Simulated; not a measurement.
# What PBE and r²SCAN cost for Cu6Sn5

The system is a periodic cell of composition Cu6Sn5. A relaxation of cell and atoms at the r²SCAN level (22 atoms, 6×6×4 k mesh) needed 14 min, on 8 threads of an Arm Neoverse N1.

Starting cell: 22 atoms, space group C2/c, edges of 6.583, 6.583 and 9.837 Å, angles of 97.3°, 97.3° and 67.3°, 17.67 Å³ per atom. Relaxations of cell and atoms, computed with an electronic-structure code. Settings: a 6×6×4 k mesh; no spin polarisation.

| Method | Basis | Relaxed volume (Å³/atom) | Gap (eV) | Wall time | Hardware | Notes |
| --- | --- | --- | --- | --- | --- | --- |
| PBE | PAW (an earlier set), 420 eV | 18.38 | none | 3.0 min | 8 threads, Intel Xeon 6975P-C (Granite Rapids) | also fields on a grid |
| PBEsol | PAW (an earlier set), 420 eV | 17.37 | none | 2.7 min | 8 threads, Intel Xeon 6975P-C (Granite Rapids) | also fields on a grid |
| r²SCAN | PAW (an earlier set), 500 eV | 17.69 | none | 14 min | 8 threads, Arm Neoverse N1 |  |

No ratio to PBE is drawn for r²SCAN, since the runs differ in hardware and settings.

The r²SCAN run was launched with `dft run input.yaml --threads 8 --pin off --max-ram 22528MiB --backend cpu --events-out ev --progress --plain --runs-dir out`.

Times are wall-clock times, each measured once on a host shared with other jobs, which makes it rough. The program was a development build of December 2026, and later builds may differ in speed. Results belong to these settings; their convergence is not shown here.
